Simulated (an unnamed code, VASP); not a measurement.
# InGaAs2: results and run times by method

The system is a crystal of composition InGaAs2. A run at the HSE06 level (4 atoms, 4×4×4 k mesh) needed 84 s in the unnamed code, on one NVIDIA H100 GPU and 2 threads of an AMD EPYC 7R13 (Zen 3).

Cell: 4 atoms, space group P-4m2, edges of 4.225, 4.225 and 5.962 Å, angles of 90°, 26.61 Å³ per atom. Single points with forces and stress, run with the unnamed code. Settings: a 4×4×4 k mesh; no spin polarisation.

| Method | Basis | Gap (eV) | Pressure (GPa) | Largest force (eV/Å) | Wall time | Hardware | Notes |
| --- | --- | --- | --- | --- | --- | --- | --- |
| PBE | PAW, 420 eV | none | 0.2 | 0.080 | 0.72 s | 4 threads, AMD EPYC 9R45 (Zen 5) |  |
| r²SCAN | PAW, 500 eV | 0.06 | −2.2 | 0.078 | 7.6 s | 2 threads, Arm Neoverse V2 |  |
| HSE06 | PAW, 420 eV | 0.40 | −2.2 | 0.024 | 84 s | 1 × NVIDIA H100 + 2 threads, AMD EPYC 7R13 (Zen 3) | also bands on a path |
| PBE0 | PAW, 420 eV | 0.97 | −2.4 | 0.021 | 41 s | 1 × NVIDIA H100 + 2 threads, AMD EPYC 7R13 (Zen 3) | also fields on a grid |

No ratio to PBE is drawn for r²SCAN, HSE06 or PBE0, since the runs differ in hardware and settings. HSE06 gives a gap of 0.40 eV where PBE gives none.

Starting cell: 4 atoms, space group P-4m2, edges of 4.215, 4.215 and 5.990 Å, angles of 90°, 26.60 Å³ per atom. Relaxations of cell and atoms, run with VASP 6.6.1. Settings: plane waves to 600 eV with PAW (As, Ga_d, In_d); a 6×6×4 k mesh; no spin polarisation.

| Method | Relaxed volume (Å³/atom) | Gap (eV) |
| --- | --- | --- |
| LDA | 24.70 | none |
| r²SCAN | 25.53 | 0.29 |

The cell relaxes to 25.53 Å³ per atom with r²SCAN, against 24.70 with LDA.

Starting cell: 4 atoms, space group P-4m2, edges of 4.156, 4.156 and 5.914 Å, angles of 90°, 25.54 Å³ per atom. Relaxation of cell and atoms, run with the unnamed code. Further output: fields on a grid. Settings: plane waves to 420 eV with PAW; a 4×4×4 k mesh; no spin polarisation. HSE06 took 2.9 min on 2 threads of an Arm Neoverse V1. Result: relaxed volume 25.63 Å³/atom, gap 0.65 eV.

The HSE06 (relaxation) run was launched with `dft run input.yaml --threads 2 --pin off --max-ram 2211MiB --backend cpu --events-out ev --progress --plain --runs-dir out`.

Times are wall-clock times, each measured once on a host shared with other jobs, which makes it rough. Other jobs may have used the GPU too. The times of the unnamed code are those of a development build of December 2026. Gaps are read on the k mesh, which can miss the band edges. The results hold for the settings shown, and need not be converged.
